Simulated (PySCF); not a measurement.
# The cost of calculations on CH9AsSi2

CH9AsSi2 (SMILES C[As]([SiH3])[SiH3]) has 13 atoms, and is taken here as neutral and with spin multiplicity 1. A TDDFT calculation at the PBE0/def2-SVPD level (178 basis functions) took 19 s in PySCF, on 1 thread of an Arm Neoverse V2. Every run below took under a minute.

Neighbour distances: Si–As 2.32 Å, C–As 1.98 Å, Si–H 1.47 Å, C–H 1.09 Å. TDDFT calculations with polarisability, run with PySCF 2.14.0 (with in-house routines). Settings: def2-SVPD (178 functions); density fitting. Each one ran with 1 thread of an Arm Neoverse V2.

| Method | Lowest singlet excitation (eV) | HOMO–LUMO gap (eV) | Wall time | Notes |
| --- | --- | --- | --- | --- |
| revPBE | 5.17 | 4.97 | 13 s | 3 singlets and 5 triplets; Tamm–Dancoff |
| PBE0 | 5.47 | 6.72 | 19 s | 6 singlets and 2 triplets; also fields on a grid |

No ratio is drawn from the two times, since the runs differ in settings.

Each time is the wall time of a single run on a shared host, where other jobs can slow it. Results belong to these settings; their convergence is not shown here.
